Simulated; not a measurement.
# C4H6Na: results and run times by method

C4H6Na has 11 atoms, and is taken here with a charge of +1 and with spin multiplicity 1. A run at the CCSD(T)/def2-SVP level (101 basis functions) needed 20 s, on 2 threads of an Intel Xeon at 2.5 GHz (Skylake/Cascade Lake).

Neighbour distances: Na–C 2.67 to 2.99 Å, C–C 1.35 to 1.48 Å, C–H 1.09 to 1.10 Å. Single points, computed with an electronic-structure code. Hardware for each run: 2 threads of an Intel Xeon at 2.5 GHz (Skylake/Cascade Lake).

| Method | Basis | Energy (hartree) | Correlation energy (hartree) | HOMO–LUMO gap (eV) | Wall time | Notes |
| --- | --- | --- | --- | --- | --- | --- |
| PBE0 | def2-TZVPD (237 functions) | −317.85647 | – | 5.51 | 16 s | also forces |
| MP2 | def2-TZVPP (240 functions) | −317.48559 | −0.81171 | – | 17 s | 5 frozen orbitals |
| CCSD(T) | def2-SVP (101 functions) | −317.05038 | −0.60466 | – | 20 s | 5 frozen orbitals |

No ratio to PBE0/def2-TZVPD is drawn for MP2/def2-TZVPP or CCSD(T)/def2-SVP, since the runs differ in settings.

Another geometry was used too. Neighbour distances: Na–C 2.56 to 2.81 Å, C–C 1.33 to 1.46 Å, C–H 1.08 to 1.09 Å. Single point, run with an electronic-structure code. Settings: def2-SVP (101 functions); no search from other starts. r²SCAN-D4 took 5.1 s on 2 threads of an Intel Xeon at 2.5 GHz (Skylake/Cascade Lake). Result: energy −317.79374 hartree.

The CCSD(T)/def2-SVP run was launched with `dft run input.yaml --threads 2 --pin off --max-ram 4350MiB --events-out events.jsonl --progress --plain --runs-dir runs`.

Each time is the wall time of a single run on a host shared with other jobs, which makes it rough. The times of the program are those of a development build of December 2026. Unless noted, its times include a search for a lower state from other starts. The results hold for the settings shown, and need not be converged.
